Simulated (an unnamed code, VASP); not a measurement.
# SnSeS: results and run times by method

The system is a crystal of composition SnSeS. A relaxation of cell and atoms at the r²SCAN+rVV10 level (6 atoms, 12×12×2 k mesh) needed 79 s in the unnamed code, on 2 threads of an Intel Xeon Platinum 8488C (Sapphire Rapids).

Starting cell: 6 atoms, space group P6_3mc, edges of 3.739, 3.739 and 12.102 Å, angles of 90°, 90° and 120°, 24.42 Å³ per atom. Relaxation of cell and atoms, run with the unnamed code. Settings: plane waves to 500 eV with PAW; a 12×12×2 k mesh; no spin polarisation. r²SCAN+rVV10 took 79 s on 2 threads of an Intel Xeon Platinum 8488C (Sapphire Rapids). Result: relaxed volume 24.59 Å³/atom, gap 1.04 eV.

The cell is the same as at the start above. Single point with forces and stress, run with VASP 6.6.1. Settings: plane waves to 500 eV with PAW (S, Se, Sn_d); a 6×6×2 k mesh; no spin polarisation. PBEsol result: gap 0.65 eV, pressure 0.1 GPa, largest force 0.018 eV/Å.

The r²SCAN+rVV10 run was launched with `dft run input.yaml --threads 2 --pin off --max-ram 2211MiB --backend cpu --events-out ev --progress --plain --runs-dir out`.

Each time is the wall time of a single run on a shared host, where other jobs can slow it. The times of the unnamed code are those of a development build of December 2026. Gaps are read on the k mesh, which can miss the band edges. Results belong to these settings; their convergence is not shown here.
